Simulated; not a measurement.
# What BLYP and CCSD(T) cost for C2H6BrNSi

C2H6BrNSi (SMILES C[Si]1(Br)CN1) has 11 atoms, and is taken here as neutral and with spin multiplicity 1. A run at the CCSD(T)/def2-TZVPP level (267 basis functions) needed 6.3 min, on 4 threads of an Arm Neoverse V1. Every run below took under ten minutes.

Neighbour distances include: Si–Br 2.21 Å, Si–N 1.70 Å, Si–C 1.82 to 1.85 Å, C–N 1.51 Å. Single points, run with an electronic-structure code. Each run used 4 threads of an Arm Neoverse V1.

| Method | Basis | Energy (hartree) | Correlation energy (hartree) | HOMO–LUMO gap (eV) | Dipole (D) | Wall time | Notes |
| --- | --- | --- | --- | --- | --- | --- | --- |
| BLYP-D4 | def2-TZVPP (267 functions) | −2998.30004 | – | 4.88 | – | 2.8 s |  |
| revPBE-D4 | def2-TZVPP (267 functions) | −2998.02765 | – | 4.98 | – | 3.0 s |  |
| B97M-V | def2-TZVPP (267 functions) | −2997.78228 | – | 5.59 | – | 14 s |  |
| r²SCAN-D4 | def2-TZVPP (267 functions) | −2998.20739 | – | 5.58 | 2.77 | 7.5 s | also forces |
| HSE06-D4 | def2-TZVPP (267 functions) | −2997.74292 | – | 6.39 | – | 6.0 s |  |
| PBE0-D4 | def2-TZVPP (267 functions) | −2997.75313 | – | 7.17 | – | 4.9 s |  |
| r²SCAN0-D4 | def2-TZVPP (267 functions) | −2998.18874 | – | 7.58 | – | 7.5 s |  |
| B2PLYP | def2-TZVPP (267 functions) | −2997.70004 | – | – | – | 8.5 s | 17 frozen orbitals |
| MP2 | def2-QZVPP (510 functions) | −2996.49620 | −1.30943 | – | – | 36 s | 17 frozen orbitals |
| RPA@PBE | def2-TZVPP (267 functions) | −2996.57443 | −1.51182 | – | – | 8.0 s | 17 frozen orbitals |
| CCSD(T) | def2-TZVPP (267 functions) | −2996.14349 | −1.02166 | – | – | 6.3 min | 17 frozen orbitals |

At the same numerical settings on the same kind of machine, B2PLYP/def2-TZVPP took about 3.1 times as long as BLYP-D4/def2-TZVPP, RPA@PBE/def2-TZVPP about 2.9 times and CCSD(T)/def2-TZVPP about 140 times. No ratio to BLYP-D4/def2-TZVPP is drawn for r²SCAN-D4/def2-TZVPP or MP2/def2-QZVPP, since the runs differ in settings.

The CCSD(T)/def2-TZVPP run was launched with `dft run in.yaml --threads 4 --pin off --events-out ev --progress --plain --max-ram 10444MiB`.

Times are wall-clock times, each measured once on a host shared with other jobs, which makes it rough. The times of the program are those of a development build of December 2026. Unless noted, its times include a search for a lower state from other starts. The results hold for the settings shown, and need not be converged.
